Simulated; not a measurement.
# What PBE and r²SCAN cost for La3Ga5SiO14

The system is a periodic cell of composition La3Ga5SiO14. A run at the r²SCAN level (23 atoms, 3×3×5 k mesh) took 3.5 min, on 1 thread of an Arm Neoverse V1. Every run below took under five minutes.

Cell: 23 atoms, space group P3, edges of 8.263, 8.263 and 5.149 Å, angles of 90°, 90° and 120°, 13.24 Å³ per atom. Single points with forces, stress, populations and field gradients, computed with an electronic-structure code. Settings: a 3×3×5 k mesh; no spin polarisation. Each one ran with 1 thread of an Arm Neoverse V1.
- PBE (plane waves to 420 eV with PAW): 97 s; gap 3.69 eV, pressure 0.3 GPa, largest force 0.134 eV/Å
- r²SCAN (plane waves to 500 eV with PAW): 3.5 min; gap 4.27 eV, pressure −4.6 GPa, largest force 0.599 eV/Å

No cost ratio is given, since the runs differ in settings.

The r²SCAN run was launched with `dft run input.yaml --threads 1 --pin off --max-ram 2560MiB --backend cpu --events-out ev --progress --plain --runs-dir out`.

Each time is the wall time of a single run on a shared host, where other jobs can slow it. The times of the program are those of a development build of December 2026. Gaps are read on the k mesh, which can miss the band edges. Results belong to these settings; their convergence is not shown here.
